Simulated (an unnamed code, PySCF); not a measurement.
# What PBE cost for C3H3FO

C3H3FO (SMILES C=CC(=O)F) has 8 atoms, and is taken here as neutral and with spin multiplicity 1.

Neighbour distances: C–F 1.34 Å, C–O 1.19 Å, C–C 1.33 to 1.48 Å, C–H 1.09 Å. NMR calculations, computed with PySCF 2.14.0 (with in-house routines). Settings: pcSseg-2 (222 functions); density fitting. Each one ran with 1 thread of an Arm Neoverse V1.

| Method | Mean C shielding (ppm) | Mean H shielding (ppm) | HOMO–LUMO gap (eV) | Wall time |
| --- | --- | --- | --- | --- |
| OPBE | 38.9 | 24.57 | 4.29 | 22 s |
| PBE | 29.1 | 24.58 | 4.25 | 23 s |
| B3LYP | 27.7 | 24.80 | 6.27 | 13 s |
| PBE0 | 32.3 | 24.57 | 6.74 | 13 s |
| mPW1PW91 | 31.6 | 24.64 | 6.74 | 13 s |

On like hardware and at like settings, PBE0 took about 0.59 times as long as PBE. A ratio under one can come from fewer iterations or a quieter host.

Another geometry was used too. Neighbour distances: C–F 1.35 Å, C–O 1.19 Å, C–C 1.34 to 1.48 Å, C–H 1.09 Å. Single points, computed with the unnamed code. Each one ran with 2 threads of an Intel Xeon 6975P-C (Granite Rapids).

| Method | Basis | Energy (hartree) | Correlation energy (hartree) | Notes |
| --- | --- | --- | --- | --- |
| MP2 | def2-TZVPP (197 functions) | −290.70794 | −0.94553 | 5 frozen orbitals |
| CCSD(T) | def2-SVP (85 functions) | −290.21903 | −0.80363 | 5 frozen orbitals |

Another geometry was used too. Neighbour distances: C–F 1.37 Å, C–O 1.18 Å, C–C 1.33 to 1.46 Å, C–H 1.08 Å. Single point, run with the unnamed code. Settings: def2-SVP (85 functions); no search from other starts; r²SCAN-D4 on 2 threads of an Intel Xeon 6975P-C (Granite Rapids). Result: energy −290.80702 hartree.

The MP2/def2-TZVPP run was launched with `dft run input.yaml --threads 2 --pin off --max-ram 4350MiB --events-out events.jsonl --progress --plain --runs-dir runs`.

Times are wall-clock times, each measured once on a host shared with other jobs, which makes it rough. The unnamed code was a development build of December 2026. Results belong to these settings; their convergence is not shown here.
